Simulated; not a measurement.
# PdH: results and run times by method

PdH has 2 atoms, and is taken here with a charge of +1 and with spin multiplicity 3, which need not be its ground state. A run at the CCSDT(Q)/def2-TZVPP level (70 basis functions) needed 9.5 s, on one NVIDIA H100 GPU and 2 threads of an AMD EPYC 7R13 (Zen 3). Every run below took under a minute.

Neighbour distances: Pd–H 1.53 Å. Single points, run with an electronic-structure code. Settings: unrestricted; core potential.

| Method | Basis | Energy (hartree) | Correlation energy (hartree) | Wall time | Hardware | Notes |
| --- | --- | --- | --- | --- | --- | --- |
| PBE | def2-TZVPP (70 functions) | −128.11746 | – | 2.7 s | 1 thread, AMD EPYC 7R13 (Zen 3) |  |
| r²SCAN | def2-TZVPP (70 functions) | −128.14946 | – | 7.5 s | 1 thread, AMD EPYC 7R13 (Zen 3) |  |
| HF | def2-TZVPP (70 functions) | −127.30350 | – | 1.7 s | 1 thread, AMD EPYC 7R13 (Zen 3) |  |
| B3LYP | def2-TZVPP (70 functions) | −128.15333 | – | 2.6 s | 1 thread, AMD EPYC 7R13 (Zen 3) |  |
| PBE0 | def2-TZVPP (70 functions) | −128.09770 | – | 2.4 s | 1 thread, AMD EPYC 7R13 (Zen 3) |  |
| ωB97M-V | def2-TZVPP (70 functions) | −128.02570 | – | 10 s | 1 thread, AMD EPYC 7R13 (Zen 3) |  |
| B2PLYP | def2-TZVPP (70 functions) | −127.92763 | – | 3.7 s | 1 thread, AMD EPYC 7R13 (Zen 3) | 4 frozen orbitals |
| RPA@PBE | def2-TZVPP (70 functions) | −127.73481 | −0.45151 | 4.2 s | 1 thread, AMD EPYC 7R13 (Zen 3) | 4 frozen orbitals |
| CCSD(T) | def2-TZVPP (70 functions) | −127.61354 | −0.31003 | 14 s | 1 thread, AMD EPYC 7R13 (Zen 3) | 4 frozen orbitals |
| CCSD(T) | def2-QZVPP (118 functions) | −127.63960 | −0.33391 | 13 s | 1 × NVIDIA H100 + 2 threads, AMD EPYC 7R13 (Zen 3) | 4 frozen orbitals |
| CCSDT(Q) | def2-TZVPP (70 functions) | −127.61363 | −0.31012 | 9.5 s | 1 × NVIDIA H100 + 2 threads, AMD EPYC 7R13 (Zen 3) | 4 frozen orbitals |
| CCSDTQ | def2-SVP (36 functions) | −127.46962 | −0.19949 | 35 s | 1 × NVIDIA H100 + 2 threads, AMD EPYC 7R13 (Zen 3) | 4 frozen orbitals |

No ratio to PBE/def2-TZVPP is drawn for the higher levels, because of different hardware or settings or searches for a lower state.

The CCSDT(Q)/def2-TZVPP run was launched with `dft run in.yaml --threads 2 --pin off --events-out ev --progress --plain --max-ram 16896MiB --backend cuda --devices 0, --max-vram 18GiB`.

Times are wall-clock times, each measured once on a host shared with other jobs, which makes it rough. Other jobs may have used the GPU too. The program was a development build of December 2026, and later builds may differ in speed. Unless noted, its times include a search for a lower state from other starts. Results belong to these settings; their convergence is not shown here.
